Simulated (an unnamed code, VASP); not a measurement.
# MnCl2 at 2 levels of theory: results, times and hardware

The system is a crystal of composition MnCl2. A run at the PBE0 level (3 atoms, 4×3×2 k mesh) finished in 8.7 min in VASP, with 1 MPI rank on an Intel Xeon 6975P-C (Granite Rapids).

Starting cell: 3 atoms, space group C2/m, edges of 5.076, 5.076 and 3.481 Å, angles of 106.2°, 106.2° and 95.2°, 27.09 Å³ per atom. Relaxation of cell and atoms, computed with the unnamed code. Further output: populations. Settings: plane waves to 420 eV with PAW; a 3×3×4 k mesh; spin-polarised; PBE. Result: relaxed volume 39.41 Å³/atom, gap 1.96 eV, net moment 5.00 μB.

Another cell: 3 atoms, space group C2/m, edges of 3.354, 3.864 and 6.074 Å, angles of 96.7°, 74° and 115.7°, 22.72 Å³ per atom. Single point with forces, stress and populations, computed with VASP 6.6.1. Settings: plane waves to 400 eV with PAW (Cl, Mn_pv); a 4×3×2 k mesh; spin-polarised; symmetry off. PBE0 took 8.7 min with 1 MPI rank on an Intel Xeon 6975P-C (Granite Rapids). Result: gap 4.52 eV, pressure 3.8 GPa, largest force 0.472 eV/Å, net moment 5.00 μB.

The time of PBE0 includes a first step with PBE, which took 12 s.

Each step of the PBE0 run was launched with `mpirun -np 1 vasp_std > vasp.out`.

Each time is the wall time of a single run on a host shared with other jobs, which makes it rough. Gaps are read on the k mesh, which can miss the band edges. Results belong to these settings; their convergence is not shown here.
